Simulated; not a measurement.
# How long does CCSD(T) take for C4H4BrNS?

C4H4BrNS (SMILES Cc1scnc1Br) has 11 atoms, and is taken here as neutral and with spin multiplicity 1. A run at the CCSD(T)/def2-SVP level (140 basis functions) finished in 57 s, on 2 threads of an Arm Neoverse V2.

Neighbour distances include: C–Br 1.90 Å, C–S 1.74 Å, C–N 1.30 to 1.36 Å, C–C 1.38 to 1.50 Å. Single points, run with an electronic-structure code. Each run used 2 threads of an Arm Neoverse V2.
- MP2 (def2-TZVPP, 301 functions; 19 frozen orbitals): 19 s; energy −3179.55935 hartree, correlation energy −1.29755 hartree
- CCSD(T) (def2-SVP, 140 functions; 19 frozen orbitals): 57 s; energy −3178.70646 hartree, correlation energy −1.13562 hartree

No cost ratio is given, since the runs differ in settings.

Another geometry was used too. Neighbour distances include: C–Br 1.88 Å, C–S 1.73 to 1.74 Å, C–N 1.28 to 1.35 Å, C–C 1.37 to 1.48 Å. Single point, computed with an electronic-structure code. Settings: def2-SVP (140 functions); no search from other starts. r²SCAN-D4 took 4.2 s on 2 threads of an Arm Neoverse V2. Result: energy −3181.18360 hartree, HOMO–LUMO gap 4.36 eV.

The CCSD(T)/def2-SVP run was launched with `dft run input.yaml --threads 2 --pin off --max-ram 5220MiB --events-out events.jsonl --progress --plain --runs-dir runs`.

Times are wall-clock times, each measured once on a shared host, where other jobs can slow it. The program was a development build of December 2026, and later builds may differ in speed. Unless noted, its times include a search for a lower state from other starts. Results belong to these settings; their convergence is not shown here.
